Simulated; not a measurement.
# How long does CCSD(T) take for CH5KSSn?

CH5KSSn has 9 atoms, and is taken here as neutral and with spin multiplicity 1. A run at the CCSD(T)/def2-SVP level (107 basis functions) took 23 s, on 2 threads of an Intel Xeon at 2.5 GHz (Skylake/Cascade Lake). Every run below took under a minute.

Neighbour distances include: K–Sn 3.43 Å, Sn–S 2.64 Å, K–S 3.03 Å, C–S 1.84 Å. Single points, computed with an electronic-structure code. Settings: core potential. Hardware for each run: 2 threads of an Intel Xeon at 2.5 GHz (Skylake/Cascade Lake).

| Method | Basis | Energy (hartree) | Correlation energy (hartree) | Wall time | Notes |
| --- | --- | --- | --- | --- | --- |
| MP2 | def2-TZVPP (226 functions) | −1251.75062 | −0.86071 | 16 s | 15 frozen orbitals |
| CCSD(T) | def2-SVP (107 functions) | −1251.13725 | −0.51145 | 23 s | 15 frozen orbitals |

No cost ratio is given, since the runs differ in settings.

The CCSD(T)/def2-SVP run was launched with `dft run input.yaml --threads 2 --pin off --max-ram 4350MiB --events-out events.jsonl --progress --plain --runs-dir runs`.

Each time is the wall time of a single run on a host shared with other jobs, which makes it rough. The times of the program are those of a development build of December 2026. Unless noted, its times include a search for a lower state from other starts. The results hold for the settings shown, and need not be converged.
